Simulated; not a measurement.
# The cost of calculations on Ba2Te

Ba2Te has 3 atoms, and is taken here with a charge of +1 and with spin multiplicity 2. A run at the CCSD(T)/def2-TZVPP level (130 basis functions) needed 28 s, on 4 threads of an Arm Neoverse V1, building on an earlier run.

Neighbour distances: Ba–Ba 4.05 Å, Ba–Te 3.13 Å. Single points, computed with an electronic-structure code. Settings: unrestricted; no search from other starts; core potential; started from an earlier run. Hardware for each run: 4 threads of an Arm Neoverse V1.

| Method | Basis | Energy (hartree) | Correlation energy (hartree) | Wall time | Notes |
| --- | --- | --- | --- | --- | --- |
| PBE-D4 | def2-TZVP (130 functions) | −318.95260 | – | 2.5 s |  |
| r²SCAN-D4 | def2-TZVP (130 functions) | −319.04834 | – | 6.0 s |  |
| PBE0-D4 | def2-TZVP (130 functions) | −318.93201 | – | 3.2 s |  |
| CCSD(T) | def2-TZVPP (130 functions) | −317.97423 | −0.78325 | 28 s | 4 frozen orbitals |

No ratio to PBE-D4/def2-TZVP is drawn for r²SCAN-D4/def2-TZVP, PBE0-D4/def2-TZVP or CCSD(T)/def2-TZVPP, because of different settings or a start from an earlier run.

The CCSD(T)/def2-TZVPP run was launched with `dft run in.yaml --threads 4 --pin off --events-out ev --progress --plain --max-ram 3916MiB`.

Each time is the wall time of a single run on a shared host, where other jobs can slow it. The times of the program are those of a development build of December 2026. The results hold for the settings shown, and need not be converged.
